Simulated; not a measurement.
How long does PBE0 take for CsSnBr3?

The system is a periodic cell of composition CsSnBr3. A run at the PBE0 level (40 atoms, 2×2×2 k mesh) finished in 10 min, on 16 threads of an Intel Xeon Platinum 8488C (Sapphire Rapids).

Cell: 40 atoms, space group P1, edges of 11.620 Å, angles of 90°, 39.22 Å³ per atom. Single points with fields on a grid, run with an electronic-structure code. Settings: a 2×2×2 k mesh. Each one ran with 16 threads of an Intel Xeon Platinum 8488C (Sapphire Rapids).

Method      Basis                           Gap (eV)  Wall time  Notes
PBEsol+SOC  fully relativistic PAW, 420 eV  0.76      4.3 min    noncollinear spin
PBE0        PAW, 420 eV                     2.23      10 min     no spin polarisation

No ratio is drawn from the two times, since the runs differ in settings.

The PBE0 run was launched with:
    dft run input.yaml --threads 16 --pin off --max-ram 49152MiB --backend cpu --events-out ev --progress --plain --runs-dir out

Times are wall-clock times, each measured once on a host shared with other jobs, which makes it rough. The times of the program are those of a development build of December 2026. With spin, its times can include a search for a lower state. Gaps are read on the k mesh, which can miss the band edges. Results belong to these settings; their convergence is not shown here.
